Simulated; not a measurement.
# How long does CCSD(T) take for C3HS?

C3HS (SMILES [S-]C1=C=C1) has 5 atoms, and is taken here with a charge of −1 and with spin multiplicity 1. A run at the CCSD(T)/def2-SVPD level (95 basis functions) finished in 11 s, on 1 thread of an Intel Xeon at 2.5 GHz (Skylake/Cascade Lake). Every run below took under a minute.

Neighbour distances: C–S 1.69 Å, C–C 1.36 to 1.45 Å, C–H 1.09 Å. Single points, run with an electronic-structure code. Each run used 1 thread of an Intel Xeon at 2.5 GHz (Skylake/Cascade Lake).

| Method | Basis | Energy (hartree) | Correlation energy (hartree) | HOMO–LUMO gap (eV) | Wall time | Notes |
| --- | --- | --- | --- | --- | --- | --- |
| PBE0 | def2-TZVPD (166 functions) | −512.80815 | – | 4.44 | 14 s | also forces |
| MP2 | def2-TZVPPD (179 functions) | −512.29863 | −0.61814 | – | 11 s | 8 frozen orbitals |
| CCSD(T) | def2-SVPD (95 functions) | −511.99369 | −0.56972 | – | 11 s | 8 frozen orbitals |

No ratio to PBE0/def2-TZVPD is drawn for MP2/def2-TZVPPD or CCSD(T)/def2-SVPD, since the runs differ in settings.

Another geometry was used too. Neighbour distances: C–S 1.66 Å, C–C 1.37 to 1.46 Å, C–H 1.07 Å. Single point, computed with an electronic-structure code. Settings: def2-SVPD (95 functions); no search from other starts. r²SCAN-D4 took 9.1 s on 1 thread of an Intel Xeon at 2.5 GHz (Skylake/Cascade Lake). Result: energy −512.73656 hartree.

A busy host probably lengthened the run of r²SCAN-D4.

The CCSD(T)/def2-SVPD run was launched with `dft run input.yaml --threads 1 --pin off --max-ram 2610MiB --events-out events.jsonl --progress --plain --runs-dir runs`.

Times are wall-clock times, each measured once on a shared host, where other jobs can slow it. The times of the program are those of a development build of December 2026. Unless noted, its times include a search for a lower state from other starts. The results hold for the settings shown, and need not be converged.
